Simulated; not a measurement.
# BaEuO2 at 4 levels of theory: results, times and hardware

The system is a crystal of composition BaEuO2. A run at the CAM-B3LYP level (4 atoms, 4×4×4 k mesh) took 35 s, on 4 threads of an AMD EPYC 9R45 (Zen 5), building on an earlier run. Every run below took under a minute.

Cell: 4 atoms, space group R-3m, edges of 6.569 Å, angles of 33.4°, 19.08 Å³ per atom. Single points with forces, stress and populations, run with an electronic-structure code. Settings: a 4×4×4 k mesh; spin-polarised. Each one ran with 4 threads of an AMD EPYC 9R45 (Zen 5).
- PBE (plane waves to 420 eV with PAW; also fields on a grid): 1.6 s; no gap, pressure −1.5 GPa, largest force 0.580 eV/Å, net moment 6.91 μB
- CAM-B3LYP (plane waves to 420 eV with PAW; started from an earlier run; also DOS and fields on a grid): 35 s; gap 3.70 eV, pressure 0.7 GPa, largest force 0.031 eV/Å, net moment 7.00 μB
- r²SCAN50 (plane waves to 500 eV with PAW; started from an earlier run; also DOS): 50 s; gap 4.69 eV, pressure −1.6 GPa, largest force 0.140 eV/Å, net moment 7.00 μB

No ratio to PBE is drawn for CAM-B3LYP or r²SCAN50, since the runs differ in settings. CAM-B3LYP gives a gap of 3.70 eV where PBE gives none.

The starting cell is the same as above. Relaxation at fixed volume, computed with an electronic-structure code. Further output: populations. Settings: plane waves to 500 eV with PAW; an 8×8×8 k mesh; spin-polarised; started from an earlier run. r²SCAN+U (U = 4 eV on Eu) took 56 s on 4 threads of an Arm Neoverse V1. Result: gap 0.39 eV, net moment 7.00 μB.

The CAM-B3LYP run was launched with `dft run input.yaml --threads 4 --pin off --max-ram 6144MiB --backend cpu --events-out ev --progress --plain --runs-dir out`.

Times are wall-clock times, each measured once on a host shared with other jobs, which makes it rough. The times of the program are those of a development build of December 2026. With spin, its times can include a search for a lower state. Gaps are read on the k mesh, which can miss the band edges. The 4×4×4 mesh is coarse, and a denser one would cost more. The results hold for the settings shown, and need not be converged.
